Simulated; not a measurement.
# How long does CCSD(T) take for GeH2S2?

GeH2S2 has 5 atoms, and is taken here with a charge of +1 and with spin multiplicity 2. A run at the CCSD(T)/def2-TZVPP level (160 basis functions) needed 52 s, on 4 threads of an Intel Xeon Platinum 8259CL (Cascade Lake).

Neighbour distances: Ge–S 2.24 Å, S–H 1.34 Å. Single points, run with an electronic-structure code. Settings: unrestricted. Hardware for each run: 4 threads of an Intel Xeon Platinum 8259CL (Cascade Lake).

| Method | Basis | Energy (hartree) | Correlation energy (hartree) | Wall time | Notes |
| --- | --- | --- | --- | --- | --- |
| PBE-D4 | def2-TZVPP (160 functions) | −2873.68088 | – | 6.5 s |  |
| r²SCAN-D4 | def2-TZVPP (160 functions) | −2874.25920 | – | 24 s |  |
| B3LYP-D4 | def2-TZVPP (160 functions) | −2874.41352 | – | 16 s |  |
| PBE0-D4 | def2-TZVPP (160 functions) | −2873.78555 | – | 12 s |  |
| ωB97M-V | def2-TZVPP (160 functions) | −2874.15804 | – | 23 s |  |
| B2PLYP | def2-TZVPP (160 functions) | −2873.69863 | – | 13 s | 19 frozen orbitals |
| MP2 | def2-QZVPP (289 functions) | −2872.26021 | −0.84242 | 63 s | 19 frozen orbitals |
| CCSD(T) | def2-TZVPP (160 functions) | −2871.97132 | −0.61830 | 52 s | 19 frozen orbitals |

No ratio to PBE-D4/def2-TZVPP is drawn for the higher levels, because of different settings or searches for a lower state.

The CCSD(T)/def2-TZVPP run was launched with `dft run in.yaml --threads 4 --pin off --events-out ev --progress --plain --max-ram 10444MiB`.

Times are wall-clock times, each measured once on a shared host, where other jobs can slow it. The times of the program are those of a development build of December 2026. Unless noted, its times include a search for a lower state from other starts. The results hold for the settings shown, and need not be converged.
